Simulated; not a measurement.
# What HF and r²SCAN cost for AlSi2H3F2

AlSi2H3F2 (SMILES [F][AlH-]1[SiH2][Si+]1F) has 8 atoms, and is taken here as neutral and with spin multiplicity 1. A run at the r²SCAN-D4/def2-SVP level (97 basis functions) took 2.6 s, on 1 thread of an Intel Xeon 6975P-C (Granite Rapids). Every run below took under ten seconds.

Neighbour distances include: Si–Si 2.32 Å, Al–Si 2.45 to 2.56 Å, Si–F 1.66 Å, Al–F 1.66 Å. Single points, run with an electronic-structure code. Each run used 1 thread of an Intel Xeon 6975P-C (Granite Rapids).

| Method | Basis | Energy (hartree) | HOMO–LUMO gap (eV) | Wall time | Notes |
| --- | --- | --- | --- | --- | --- |
| r²SCAN-D4 | def2-SVP (97 functions) | −1022.37763 | 1.95 | 2.6 s | no search from other starts |
| HF | STO-3G (40 functions) | −1007.99252 | – | 0.32 s |  |

No ratio is drawn from the two times, since the runs differ in settings.

The r²SCAN-D4/def2-SVP run was launched with `dft run input.yaml --threads 1 --pin off --max-ram 2610MiB --events-out events.jsonl --progress --plain --runs-dir runs`.

Each time is the wall time of a single run on a host shared with other jobs, which makes it rough. The program was a development build of December 2026, and later builds may differ in speed. Unless noted, its times include a search for a lower state from other starts. Results belong to these settings; their convergence is not shown here.
